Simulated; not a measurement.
# C2H8BGeN at 8 levels of theory: results, times and hardware

C2H8BGeN (SMILES CN1[BH][GeH2][CH2]1) has 13 atoms, and is taken here as neutral and with spin multiplicity 1. A run at the CCSD(T)/def2-TZVPP level (284 basis functions) took 10 s, on one NVIDIA H100 GPU and 2 threads of an AMD EPYC 7R13 (Zen 3). Every run below took under a minute.

Neighbour distances include: Ge–C 2.01 Å, B–Ge 2.06 Å, C–N 1.44 to 1.47 Å, B–N 1.39 Å. Single points, run with an electronic-structure code. Each run used one NVIDIA H100 GPU and 2 threads of an AMD EPYC 7R13 (Zen 3).

| Method | Basis | Energy (hartree) | Correlation energy (hartree) | HOMO–LUMO gap (eV) | Dipole (D) | Wall time | Notes |
| --- | --- | --- | --- | --- | --- | --- | --- |
| PBE-D4 | def2-TZVPP (284 functions) | −2237.15395 | – | 4.77 | 2.05 | 8.0 s | also forces |
| r²SCAN-D4 | def2-TZVPP (284 functions) | −2237.57674 | – | 5.27 | 1.99 | 8.0 s | also forces |
| B3LYP-D4 | def2-TZVPP (284 functions) | −2237.75701 | – | 6.42 | 1.88 | 7.5 s | also forces |
| PBE0-D4 | def2-TZVPP (284 functions) | −2237.23177 | – | 6.82 | – | 6.0 s |  |
| ωB97X-V | def2-TZVPP (284 functions) | −2237.44984 | – | 11.21 | – | 7.5 s |  |
| B2PLYP | def2-TZVPP (284 functions) | −2237.16590 | – | – | – | 6.5 s | 13 frozen orbitals |
| MP2 | def2-QZVPP (557 functions) | −2236.20924 | −1.22106 | – | – | 9.5 s | 13 frozen orbitals |
| CCSD(T) | def2-TZVPP (284 functions) | −2235.93486 | −0.99581 | – | – | 10 s | 13 frozen orbitals |

No ratio to PBE-D4/def2-TZVPP is drawn for the higher levels, because of different settings or a GPU on a shared host.

The CCSD(T)/def2-TZVPP run was launched with `dft run in.yaml --threads 2 --pin off --events-out ev --progress --plain --max-ram 32768MiB --backend cuda --devices 0, --max-vram 18GiB`.

Each time is the wall time of a single run on a shared host, where other jobs can slow it. Other jobs may have used the GPU too. The times of the program are those of a development build of December 2026. Unless noted, its times include a search for a lower state from other starts. Results belong to these settings; their convergence is not shown here.
